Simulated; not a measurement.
# What r²SCAN and CCSD(T) cost for CH2ClFGe

CH2ClFGe (SMILES F[CH2][Ge][Cl]) has 6 atoms, and is taken here as neutral and with spin multiplicity 1. A run at the CCSD(T)/def2-TZVP level (159 basis functions) took 80 s, on 2 threads of an Intel Xeon at 2.5 GHz (Skylake/Cascade Lake).

Neighbour distances: Ge–Cl 2.14 Å, Ge–C 2.08 Å, C–F 1.40 Å, C–H 1.09 Å. Single points, run with an electronic-structure code. Each run used 2 threads of an Intel Xeon at 2.5 GHz (Skylake/Cascade Lake).

| Method | Basis | Energy (hartree) | Wall time | Notes |
| --- | --- | --- | --- | --- |
| r²SCAN-D4 | def2-SVP (88 functions) | −2675.74286 | 1.6 s | no search from other starts |
| HF | STO-3G (39 functions) | −2642.94477 | 0.45 s |  |

No ratio is drawn from the two times, since the runs differ in settings.

Another geometry was used too. Neighbour distances: Ge–Cl 2.22 Å, Ge–C 2.03 Å, C–F 1.39 Å, C–H 1.12 Å. Single point, run with an electronic-structure code. Settings: def2-TZVP (159 functions). CCSD(T) (16 frozen orbitals) took 80 s on 2 threads of an Intel Xeon at 2.5 GHz (Skylake/Cascade Lake). Result: energy −2674.30652 hartree, correlation energy −0.88522 hartree.

The CCSD(T)/def2-TZVP run was launched with `dft run input.yaml --threads 2 --pin off --max-ram 4350MiB --events-out events.jsonl --progress --plain --runs-dir runs`.

Times are wall-clock times, each measured once on a host shared with other jobs, which makes it rough. The times of the program are those of a development build of December 2026. Unless noted, its times include a search for a lower state from other starts. The results hold for the settings shown, and need not be converged.
